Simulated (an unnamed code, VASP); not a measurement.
# NbIn3: results and run times by method

The system is a crystal of composition NbIn3. A run at the PBE0 level (4 atoms, 2×2×2 k mesh) needed 2.3 min in VASP, with 1 MPI rank on an Intel Xeon Platinum 8488C (Sapphire Rapids).

Cell: 4 atoms, space group Pm-3m, edges of 4.486 Å, angles of 90°, 22.57 Å³ per atom. Single point, run with VASP 6.6.1. Settings: plane waves to 400 eV with PAW (In_d, Nb_sv); a 2×2×2 k mesh; no spin polarisation. PBE0 took 2.3 min with 1 MPI rank on an Intel Xeon Platinum 8488C (Sapphire Rapids). Result: no gap, pressure −2.7 GPa.

The time of PBE0 includes a first step with PBE, which took 7.7 s.

The cell is the same as above. Single point with forces and stress, run with the unnamed code. Settings: plane waves to 420 eV with PAW; a 4×4×4 k mesh; no spin polarisation; PBE. Result: no gap, pressure −2.9 GPa.

Each step of the PBE0 run was launched with `mpirun -np 1 vasp_std > vasp.out`.

Each time is the wall time of a single run on a host shared with other jobs, which makes it rough. The 2×2×2 mesh is coarse, and a denser one would cost more. Results belong to these settings; their convergence is not shown here.
